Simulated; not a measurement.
# Timings for GaPHCl: PBE, CCSDT(Q) and more

GaPHCl has 4 atoms, and is taken here as neutral and with spin multiplicity 3, which need not be its ground state. A run at the CCSDT(Q)/cc-pVDZ level (68 basis functions) needed 6.0 s, on one NVIDIA H100 GPU and 2 threads of an AMD EPYC 7R13 (Zen 3). Every run below took under a minute.

Neighbour distances: Ga–Cl 2.18 Å, Ga–P 2.41 Å, P–H 1.43 Å. Single points, computed with an electronic-structure code. Settings: cc-pVDZ (68 functions); unrestricted.

| Method | Energy (hartree) | Correlation energy (hartree) | Dipole (D) | Wall time | Hardware | Notes |
| --- | --- | --- | --- | --- | --- | --- |
| PBE | −2726.34947 | – | – | 2.0 s | 1 thread, AMD EPYC 7R13 (Zen 3) |  |
| r²SCAN | −2726.92150 | – | 2.57 | 5.5 s | 1 thread, AMD EPYC 7R13 (Zen 3) | also forces |
| HF | −2724.08014 | – | – | 1.7 s | 1 thread, AMD EPYC 7R13 (Zen 3) |  |
| B3LYP | −2727.07172 | – | – | 3.2 s | 1 thread, AMD EPYC 7R13 (Zen 3) |  |
| PBE0 | −2726.45694 | – | 2.64 | 3.9 s | 1 thread, AMD EPYC 7R13 (Zen 3) | also forces |
| ωB97M-V | −2726.83820 | – | 2.63 | 14 s | 1 thread, AMD EPYC 7R13 (Zen 3) | also forces |
| PBE-QIDH | −2725.85482 | – | – | 3.9 s | 1 thread, AMD EPYC 7R13 (Zen 3) | 24 frozen orbitals |
| RPA@PBE | −2724.53010 | −0.49156 | – | 3.4 s | 1 thread, AMD EPYC 7R13 (Zen 3) | 24 frozen orbitals |
| CCSD(T) | −2724.39912 | −0.31897 | – | 14 s | 1 thread, AMD EPYC 7R13 (Zen 3) | 24 frozen orbitals; also forces |
| CCSDT(Q) | −2724.40122 | −0.32106 | – | 6.0 s | 1 × NVIDIA H100 + 2 threads, AMD EPYC 7R13 (Zen 3) | 24 frozen orbitals |

No ratio to PBE is drawn for the higher levels, because of different hardware or settings or searches for a lower state. CCSDT(Q) lies 2.10 millihartree below CCSD(T).

The CCSDT(Q) run was launched with `dft run in.yaml --threads 2 --pin off --events-out ev --progress --plain --max-ram 24576MiB --backend cuda --devices 0, --max-vram 18GiB`.

Each time is the wall time of a single run on a shared host, where other jobs can slow it. Other jobs may have used the GPU too. The times of the program are those of a development build of December 2026. Unless noted, its times include a search for a lower state from other starts. The results hold for the settings shown, and need not be converged.
